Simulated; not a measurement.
The cost of calculations on N2H4O

N2H4O (SMILES N[NH2+][O-]) has 7 atoms, and is taken here as neutral and with spin multiplicity 1. A run at the CCSD(T)/def2-TZVPP level (149 basis functions) needed 33 s, on 1 thread of an Arm Neoverse V2. Every run below took under a minute.

Neighbour distances: N–O 1.29 Å, N–N 1.48 Å, N–H 1.02 to 1.05 Å. Single points, run with an electronic-structure code. Hardware for each run: 1 thread of an Arm Neoverse V2.

Method     Basis                    Energy (hartree)  Wall time  Notes
r²SCAN-D4  def2-SVP (62 functions)  −186.76389        1.4 s      no search from other starts
HF         STO-3G (19 functions)    −183.44581        0.08 s

No cost ratio is given, since the runs differ in settings.

Another geometry was used too. Neighbour distances: N–O 1.28 Å, N–N 1.48 Å, N–H 1.03 to 1.05 Å. Single point, run with an electronic-structure code. Settings: def2-TZVPP (149 functions). CCSD(T) (3 frozen orbitals) took 33 s on 1 thread of an Arm Neoverse V2. Result: energy −186.75709 hartree, correlation energy −0.72134 hartree.

The CCSD(T)/def2-TZVPP run was launched with:
    dft run input.yaml --threads 1 --pin off --max-ram 2610MiB --events-out events.jsonl --progress --plain --runs-dir runs

Times are wall-clock times, each measured once on a shared host, where other jobs can slow it. The times of the program are those of a development build of December 2026. Unless noted, its times include a search for a lower state from other starts. The results hold for the settings shown, and need not be converged.
